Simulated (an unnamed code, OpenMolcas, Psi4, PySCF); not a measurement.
# PbSe at 15 levels of theory: results, times and hardware

PbSe has 2 atoms, and is taken here with a charge of +1 and with spin multiplicity 2. A run at the CCSD(T)/def2-TZVPP level (98 basis functions) took 86 s in the unnamed code, on 1 thread of an Arm Neoverse V1.

Neighbour distances: Pb–Se 2.40 Å. Single points, run with the unnamed code. Settings: def2-TZVPP (98 functions); unrestricted; core potential. Hardware for each run: 1 thread of an Arm Neoverse V1.

| Method | Energy (hartree) | Correlation energy (hartree) | Wall time | Notes |
| --- | --- | --- | --- | --- |
| PBE | −2593.83856 | – | 35 s |  |
| revPBE | −2594.05250 | – | 29 s |  |
| r²SCAN | −2594.24149 | – | 91 s |  |
| HF | −2591.46260 | – | 23 s |  |
| B3LYP | −2594.26820 | – | 48 s |  |
| HSE06 | −2593.88425 | – | 59 s |  |
| ωB97M-V | −2593.95753 | – | 4.5 min |  |
| B2PLYP | −2593.56223 | – | 59 s | 13 frozen orbitals |
| MP2 | −2592.06379 | −0.60119 | 42 s | 13 frozen orbitals |
| RPA@PBE | −2592.24535 | −0.81922 | 46 s | 13 frozen orbitals |
| CCSD(T) | −2592.06127 | −0.59867 | 86 s | 13 frozen orbitals |

No ratio to PBE is drawn for the higher levels, because of different settings or searches for a lower state. MP2 gives 100 % of the correlation energy of CCSD(T).

The geometry is the same as above. Single points, run with Psi4 1.11. Settings: def2-TZVPP (98 functions); unrestricted; core potential. Each one ran with 1 thread of an Intel Xeon at 2.5 GHz (Skylake/Cascade Lake).

| Method | Energy (hartree) | Correlation energy (hartree) | Notes |
| --- | --- | --- | --- |
| revPBE | −2594.05250 | – | also forces |
| r²SCAN | −2594.24101 | – | also forces |
| HF | −2591.43407 | – | also forces |
| CAM-B3LYP | −2594.23359 | – | also forces |
| B2PLYP | −2593.54728 | – | 13 frozen orbitals; density fitting for correlation |
| MP2 | −2592.04865 | −0.61458 | 13 frozen orbitals |
| MP3 | −2592.01442 | −0.58035 | 13 frozen orbitals |
| CCSD | −2592.02542 | −0.59135 | 13 frozen orbitals |

MP2 gives 104 % of the correlation energy of CCSD.

The geometry is the same as above. Single points, run with OpenMolcas 26.06. Settings: def2-TZVPP (98 functions); unrestricted; core potential. Each one ran with 1 thread of an Arm Neoverse V1.

| Method | Energy (hartree) |
| --- | --- |
| PBE | −2593.83857 |
| r²SCAN | −2594.24115 |
| HF | −2591.46260 |
| PBE0 | −2593.88145 |

The geometry is the same as above. Single points, run with PySCF 2.14.0. Settings: def2-TZVPP (98 functions); unrestricted; core potential.

| Method | Energy (hartree) | Correlation energy (hartree) | Hardware | Notes |
| --- | --- | --- | --- | --- |
| PBE | −2593.83856 | – | 1 thread, Arm Neoverse V2 |  |
| r²SCAN | −2594.24147 | – | 1 thread, Arm Neoverse V2 |  |
| ωB97M-V | −2593.95753 | – | 1 thread, AMD EPYC 9R45 (Zen 5) |  |
| B2PLYP | −2593.56223 | – | 1 thread, AMD EPYC 9R45 (Zen 5) | 13 frozen orbitals |
| CCSD(T) | −2592.06127 | −0.59867 | 1 thread, Arm Neoverse V2 | 13 frozen orbitals |

The CCSD(T) (unnamed code) run was launched with `dft run run.yaml --threads 1 --pin off --max-ram 3480MiB --events-out events.jsonl --progress --plain --runs-dir runs`.

Each time is the wall time of a single run on a host shared with other jobs, which makes it rough. The unnamed code was a development build of December 2026, and later builds may differ in speed. Unless noted, its times include a search for a lower state from other starts. Results belong to these settings; their convergence is not shown here.
